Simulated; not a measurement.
WSBr4: results and run times by method

WSBr4 has 6 atoms, and is taken here as neutral and with spin multiplicity 1. A run at the RPA@PBE/def2-TZVP level (269 basis functions) needed 20 s, on 4 threads of an Arm Neoverse V1, building on an earlier run.

Neighbour distances: W–Br 2.48 Å, W–S 2.12 Å. Single points, computed with an electronic-structure code. Settings: def2-TZVP (269 functions); no search from other starts; core potential; started from an earlier run. Each run used 4 threads of an Arm Neoverse V1.

Method     Energy (hartree)  Correlation energy (hartree)  HOMO–LUMO gap (eV)  Dipole (D)  Wall time  Notes
PBE-D4     −10760.53011      –                             1.43                0.63        8.0 s      also forces
revPBE-D4  −10761.32323      –                             1.44                –           7.0 s
r²SCAN-D4  −10762.13810      –                             1.68                –           17 s
BHLYP-D4   −10761.98954      –                             4.95                –           17 s
PBE0-D4    −10760.83789      –                             3.13                –           18 s
PBE-QIDH   −10759.38635      –                             –                   –           27 s       41 frozen orbitals
MP2        −10755.53133      −1.75772                      –                   –           21 s       41 frozen orbitals
RPA@PBE    −10756.13055      −2.47336                      –                   –           20 s       41 frozen orbitals

No ratio to PBE-D4 is drawn for the higher levels, since the runs differ in settings.

The RPA@PBE run was launched with:
    dft run in.yaml --threads 4 --pin off --events-out ev --progress --plain --max-ram 4787MiB

Each time is the wall time of a single run on a host shared with other jobs, which makes it rough. The times of the program are those of a development build of December 2026. The results hold for the settings shown, and need not be converged.
